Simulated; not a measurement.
# The cost of calculations on C2H6AlO

C2H6AlO has 10 atoms, and is taken here with a charge of +1 and with spin multiplicity 1. A run at the r²SCAN-D4/def2-SVP level (90 basis functions) took 2.2 s, on 1 thread of an Arm Neoverse V2.

Neighbour distances: Al–C 1.96 to 2.17 Å, C–O 1.11 Å, Al–H 1.51 Å, C–H 1.10 Å. No bond of normal length joins C2H4AlO, H and H, which come within 0.85 Å. Single points, run with an electronic-structure code. Each one ran with 1 thread of an Arm Neoverse V2.

| Method | Basis | Energy (hartree) | Wall time | Notes |
| --- | --- | --- | --- | --- |
| r²SCAN-D4 | def2-SVP (90 functions) | −396.82839 | 2.2 s | no search from other starts |
| HF | STO-3G (30 functions) | −390.94343 | 0.14 s |  |

No cost ratio is given, since the runs differ in settings.

The r²SCAN-D4/def2-SVP run was launched with `dft run input.yaml --threads 1 --pin off --max-ram 2610MiB --events-out events.jsonl --progress --plain --runs-dir runs`.

Times are wall-clock times, each measured once on a shared host, where other jobs can slow it. The program was a development build of December 2026, and later builds may differ in speed. Unless noted, its times include a search for a lower state from other starts. Results belong to these settings; their convergence is not shown here.
